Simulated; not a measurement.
What PBE and PBE0 cost for C3H15Al3O3

C3H15Al3O3 has 24 atoms, and is taken here as neutral and with spin multiplicity 3, which need not be its ground state. A run at the PBE0-D4/def2-TZVP level (387 basis functions) needed 49 s, on 4 threads of an Arm Neoverse V2. Every run below took under a minute.

Neighbour distances: Al–O 1.87 to 1.89 Å, C–O 1.44 to 1.45 Å, Al–H 1.60 Å, C–H 1.11 Å. Single points, computed with an electronic-structure code. Settings: def2-TZVP (387 functions); unrestricted; no search from other starts. Hardware for each run: 4 threads of an Arm Neoverse V2.

Method     Energy (hartree)  Wall time  Notes
PBE-D4     −1075.64266       36 s       started from an earlier run
r²SCAN-D4  −1076.19537       40 s       started from an earlier run
PBE0-D4    −1075.71503       49 s

No ratio to PBE-D4 is drawn for r²SCAN-D4 or PBE0-D4, because of different settings or a start from an earlier run.

The PBE0-D4 run was launched with:
    dft run in.yaml --threads 4 --pin off --events-out ev --progress --plain --max-ram 6963MiB

Times are wall-clock times, each measured once on a host shared with other jobs, which makes it rough. The program was a development build of December 2026, and later builds may differ in speed. The results hold for the settings shown, and need not be converged.
